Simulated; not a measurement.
# What PBE and CCSD(T) cost for C2H13NOSi3

C2H13NOSi3 has 20 atoms, and is taken here as neutral and with spin multiplicity 1. A run at the CCSD(T)/def2-TZVPP level (432 basis functions) needed 30 s, on one NVIDIA H100 GPU and 4 threads of an AMD EPYC 7R13 (Zen 3).

Neighbour distances include: Si–O 1.65 Å, Si–N 1.73 to 1.75 Å, Si–C 1.86 Å, Si–H 1.49 Å. The geometry need not be a minimum. Single points, computed with an electronic-structure code. Each run used one NVIDIA H100 GPU and 4 threads of an AMD EPYC 7R13 (Zen 3).

| Method | Basis | Energy (hartree) | Correlation energy (hartree) | HOMO–LUMO gap (eV) | Wall time | Notes |
| --- | --- | --- | --- | --- | --- | --- |
| BLYP-D4 | def2-TZVPP (432 functions) | −1082.69068 | – | – | 7.5 s |  |
| PBE-D4 | def2-TZVPP (432 functions) | −1082.04322 | – | – | 9.5 s |  |
| B97M-V | def2-TZVPP (432 functions) | −1082.51341 | – | – | 8.0 s |  |
| r²SCAN-D4 | def2-TZVPP (432 functions) | −1082.56811 | – | – | 12 s |  |
| B3LYP-D4 | def2-TZVPP (432 functions) | −1082.86642 | – | – | 7.5 s |  |
| PBE0-D4 | def2-TZVPP (432 functions) | −1082.15845 | – | 7.53 | 8.0 s |  |
| ωB97M-V | def2-TZVPP (432 functions) | −1082.59601 | – | – | 9.5 s |  |
| PBE-QIDH | def2-TZVPP (432 functions) | −1081.86968 | – | – | 9.0 s | 19 frozen orbitals |
| MP2 | def2-QZVPP (828 functions) | −1081.00896 | −1.26973 | – | 12 s | 19 frozen orbitals |
| RPA@PBE | def2-TZVPP (432 functions) | −1081.64076 | −2.03264 | – | 10 s | 19 frozen orbitals |
| CCSD(T) | def2-TZVPP (432 functions) | −1081.01247 | −1.31164 | – | 30 s | 19 frozen orbitals |

No ratio to PBE-D4/def2-TZVPP is drawn for the higher levels, because of different settings or a GPU on a shared host.

The CCSD(T)/def2-TZVPP run was launched with `dft run in.yaml --threads 4 --pin off --events-out ev --progress --plain --max-ram 66560MiB --backend cuda --devices 0, --max-vram 37GiB`.

Each time is the wall time of a single run on a host shared with other jobs, which makes it rough. Other jobs may have used the GPU too. The program was a development build of December 2026, and later builds may differ in speed. Unless noted, its times include a search for a lower state from other starts. The results hold for the settings shown, and need not be converged.
